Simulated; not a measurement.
The cost of calculations on C8H24Al2N2

C8H24Al2N2 has 36 atoms, and is taken here as neutral and with spin multiplicity 1. A run at the RPA@PBE/def2-SVP level (296 basis functions) took 20 s, on 4 threads of an Arm Neoverse V2, building on an earlier run. Every run below took under a minute.

Neighbour distances include: Al–Al 2.84 Å, Al–N 1.97 to 1.98 Å, Al–C 1.98 Å, C–C 1.54 Å. Single points, computed with an electronic-structure code. Settings: no search from other starts. Each one ran with 4 threads of an Arm Neoverse V2.

Method     Basis                      Energy (hartree)  Correlation energy (hartree)  HOMO–LUMO gap (eV)  Wall time  Notes
PBE-D4     def2-SVP (296 functions)   −912.52251        –                             5.26                6.5 s      started from an earlier run
r²SCAN-D4  def2-TZVP (528 functions)  −913.70896        –                             5.69                26 s       started from an earlier run
HF         6-31G (164 functions)      −909.60005        –                             13.30               2.7 s
B3LYP-D4   6-31G (164 functions)      −913.78445        –                             6.89                6.0 s
PBE0-D4    def2-SVP (296 functions)   −912.65926        –                             7.39                14 s       started from an earlier run
MP2        def2-SVP (296 functions)   −911.01755        −1.65409                      –                   13 s       20 frozen orbitals; started from an earlier run
RPA@PBE    def2-SVP (296 functions)   −912.05188        −2.77335                      –                   20 s       20 frozen orbitals; started from an earlier run

On like hardware and at like settings, B3LYP-D4/6-31G took about 2.2 times as long as HF/6-31G. No ratio to HF/6-31G is drawn for PBE0-D4/def2-SVP, MP2/def2-SVP or RPA@PBE/def2-SVP, since the runs differ in settings.

The RPA@PBE/def2-SVP run was launched with:
    dft run in.yaml --threads 4 --pin off --events-out ev --progress --plain --max-ram 6963MiB

Times are wall-clock times, each measured once on a host shared with other jobs, which makes it rough. The program was a development build of December 2026, and later builds may differ in speed. Results belong to these settings; their convergence is not shown here.
